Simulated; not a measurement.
Timings for Ge2SiH: PBE, CCSDT(Q) and more

Ge2SiH has 4 atoms, and is taken here with a charge of +1 and with spin multiplicity 5, which need not be its ground state. A run at the CCSDT(Q)/cc-pVDZ level (77 basis functions) needed 2.9 min, on 1 thread of an Arm Neoverse V1.

Neighbour distances: Ge–Ge 2.40 Å, Ge–Si 2.33 Å, Si–H 1.54 Å. Single points, computed with an electronic-structure code. Settings: cc-pVDZ (77 functions); unrestricted. Each one ran with 1 thread of an Arm Neoverse V1.

Method    Energy (hartree)  Correlation energy (hartree)  Wall time  Notes
LDA       −4436.15018       –                             5.0 s
PBE       −4442.86935       –                             8.0 s
r²SCAN    −4443.58429       –                             17 s
HF        −4439.82743       –                             15 s
B3LYP     −4443.74398       –                             9.0 s
PBE0      −4442.98992       –                             9.5 s
ωB97M-V   −4443.37465       –                             52 s
B2PLYP    −4442.67259       –                             14 s       33 frozen orbitals
RPA@PBE   −4440.16869       −0.39194                      14 s       33 frozen orbitals
CCSD(T)   −4440.06573       −0.23830                      43 s       33 frozen orbitals
CCSDT(Q)  −4440.07127       −0.24383                      2.9 min    33 frozen orbitals

No ratio to PBE is drawn for the higher levels, because of searches for a lower state. CCSDT(Q) lies 5.54 millihartree below CCSD(T). The T1 diagnostic reaches 0.093, so coupled cluster is less dependable here than usual.

The CCSDT(Q) run was launched with:
    dft run in.yaml --threads 1 --pin off --events-out ev --progress --plain --max-ram 2393MiB

Each time is the wall time of a single run on a shared host, where other jobs can slow it. The program was a development build of December 2026, and later builds may differ in speed. Unless noted, its times include a search for a lower state from other starts. Results belong to these settings; their convergence is not shown here.
